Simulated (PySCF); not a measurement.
# Timings for C5H10O2: HF and PBE0

C5H10O2 (SMILES C1COCCOC1) has 17 atoms, and is taken here as neutral and with spin multiplicity 1. A run at the PBE0/pcSseg-1 level (169 basis functions) finished in 14 s in PySCF, on 1 thread of an Intel Xeon Platinum 8259CL (Cascade Lake).

Neighbour distances: C–O 1.40 to 1.41 Å, C–C 1.53 to 1.54 Å, C–H 1.09 to 1.10 Å. Single points, computed with PySCF 2.14.0 (with in-house routines). Settings: pcSseg-1 (169 functions); density fitting; continuum solvent, chloroform. Each run used 1 thread of an Intel Xeon Platinum 8259CL (Cascade Lake).

| Method | Energy (hartree) | HOMO–LUMO gap (eV) | Dipole (D) | Wall time |
| --- | --- | --- | --- | --- |
| HF | −344.80535 | 15.64 | 2.67 | 4.5 s |
| PBE0 | −346.53640 | 8.79 | 2.33 | 14 s |

At the same numerical settings on the same kind of machine, PBE0 took about 3.0 times as long as HF.

Each time is the wall time of a single run on a host shared with other jobs, which makes it rough. Results belong to these settings; their convergence is not shown here.
